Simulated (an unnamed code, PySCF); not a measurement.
# What r²SCAN and CCSD(T) cost for C6H4N2Se

C6H4N2Se (SMILES C=Cc1cn[se]c1C#N) has 13 atoms, and is taken here as neutral and with spin multiplicity 1. A run at the CCSD(T)/def2-SVP level (164 basis functions) finished in 41 s in the unnamed code, on 2 threads of an Intel Xeon 6975P-C (Granite Rapids).

Neighbour distances include: N–Se 1.80 Å, C–Se 1.86 Å, C–N 1.16 to 1.30 Å, C–C 1.34 to 1.46 Å. Single points, run with the unnamed code. Hardware for each run: 2 threads of an Intel Xeon 6975P-C (Granite Rapids).
- MP2 (def2-TZVPP, 352 functions; 17 frozen orbitals): 19 s; energy −2739.93193 hartree, correlation energy −1.59505 hartree
- CCSD(T) (def2-SVP, 164 functions; 17 frozen orbitals): 41 s; energy −2739.06532 hartree, correlation energy −1.41445 hartree

No ratio is drawn from the two times, since the runs differ in settings.

Another geometry was used too. Neighbour distances include: N–Se 1.77 Å, C–Se 1.87 Å, C–N 1.15 to 1.30 Å, C–C 1.33 to 1.45 Å. TDDFT calculation with polarisability, run with PySCF 2.14.0 (with in-house routines). Settings: def2-SVPD (233 functions); density fitting; PBE0 (6 singlets and 2 triplets). Result: lowest singlet excitation 4.01 eV, HOMO–LUMO gap 4.56 eV.

Neighbour distances include: N–Se 1.77 Å, C–Se 1.87 Å, C–N 1.15 to 1.30 Å, C–C 1.33 to 1.45 Å. Single point, run with the unnamed code. Settings: def2-SVP (164 functions); no search from other starts. r²SCAN-D4 took 2.4 s on 2 threads of an Intel Xeon 6975P-C (Granite Rapids). Result: energy −2741.29797 hartree, HOMO–LUMO gap 3.33 eV.

The CCSD(T)/def2-SVP run was launched with `dft run input.yaml --threads 2 --pin off --max-ram 5220MiB --events-out events.jsonl --progress --plain --runs-dir runs`.

Each time is the wall time of a single run on a shared host, where other jobs can slow it. The unnamed code was a development build of December 2026, and later builds may differ in speed. Unless noted, its times include a search for a lower state from other starts. Results belong to these settings; their convergence is not shown here.
